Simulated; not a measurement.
# PtAs2H8 at 11 levels of theory: results, times and hardware

PtAs2H8 has 11 atoms, and is taken here as neutral and with spin multiplicity 1. A run at the CCSD(T)/def2-SVP level (136 basis functions) needed 43 s, on 4 threads of an Arm Neoverse V1, building on an earlier run. Every run below took under a minute.

Neighbour distances: Pt–As 2.44 Å, Pt–H 1.59 Å, As–H 1.51 to 1.52 Å. Single points, run with an electronic-structure code. Settings: no search from other starts; core potential; started from an earlier run. Each one ran with 4 threads of an Arm Neoverse V1.

| Method | Basis | Energy (hartree) | Correlation energy (hartree) | HOMO–LUMO gap (eV) | Dipole (D) | Wall time | Notes |
| --- | --- | --- | --- | --- | --- | --- | --- |
| PBE-D4 | def2-TZVP (184 functions) | −4595.30183 | – | 3.71 | 3.85 | 3.0 s | also forces |
| revPBE-D4 | def2-TZVP (184 functions) | −4595.69092 | – | 3.74 | – | 2.4 s |  |
| B97M-V | def2-TZVP (184 functions) | −4595.08501 | – | 3.88 | – | 12 s |  |
| r²SCAN-D4 | def2-TZVP (184 functions) | −4595.97131 | – | 4.07 | – | 6.0 s |  |
| CAM-B3LYP-D4 | def2-TZVP (184 functions) | −4596.12398 | – | 7.83 | – | 4.9 s |  |
| HSE06-D4 | def2-TZVP (184 functions) | −4595.38396 | – | 4.84 | – | 4.4 s |  |
| PBE0-D4 | def2-TZVP (184 functions) | −4595.38249 | – | 5.61 | – | 4.1 s |  |
| B2PLYP | def2-TZVP (184 functions) | −4594.97483 | – | – | – | 7.5 s | 18 frozen orbitals |
| MP2 | def2-TZVP (184 functions) | −4592.55041 | −1.08350 | – | – | 3.4 s | 18 frozen orbitals |
| RPA@PBE | def2-TZVP (184 functions) | −4592.96430 | −1.57468 | – | – | 6.0 s | 18 frozen orbitals |
| CCSD(T) | def2-SVP (136 functions) | −4591.85408 | −0.96558 | – | – | 43 s | 18 frozen orbitals |

No ratio to PBE-D4/def2-TZVP is drawn for the higher levels, since the runs differ in settings.

The CCSD(T)/def2-SVP run was launched with `dft run in.yaml --threads 4 --pin off --events-out ev --progress --plain --max-ram 3916MiB`.

Each time is the wall time of a single run on a shared host, where other jobs can slow it. The times of the program are those of a development build of December 2026. The results hold for the settings shown, and need not be converged.
